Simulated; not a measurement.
# GaAlGeHO: results and run times by method

GaAlGeHO has 5 atoms, and is taken here with a charge of −1 and with spin multiplicity 1. A run at the r²SCAN-D4/def2-SVPD level (131 basis functions) needed 5.7 s, on 2 threads of an Arm Neoverse N1.

Neighbour distances: Ga–Ge 2.32 Å, Al–Ge 2.42 Å, Ga–Al 2.76 Å, Al–O 1.59 Å. No bond of normal length joins GaAlGeO and H, which come within 1.95 Å. Single points, run with an electronic-structure code. Hardware for each run: 2 threads of an Arm Neoverse N1.
- r²SCAN-D4 (def2-SVPD, 131 functions; no search from other starts): 5.7 s; energy −4319.47667 hartree, HOMO–LUMO gap 1.92 eV
- HF (STO-3G, 51 functions): 1.1 s; energy −4265.79293 hartree

No cost ratio is given, since the runs differ in settings.

The r²SCAN-D4/def2-SVPD run was launched with `dft run input.yaml --threads 2 --pin off --max-ram 4350MiB --events-out events.jsonl --progress --plain --runs-dir runs`.

Each time is the wall time of a single run on a shared host, where other jobs can slow it. The program was a development build of December 2026, and later builds may differ in speed. Unless noted, its times include a search for a lower state from other starts. Results belong to these settings; their convergence is not shown here.
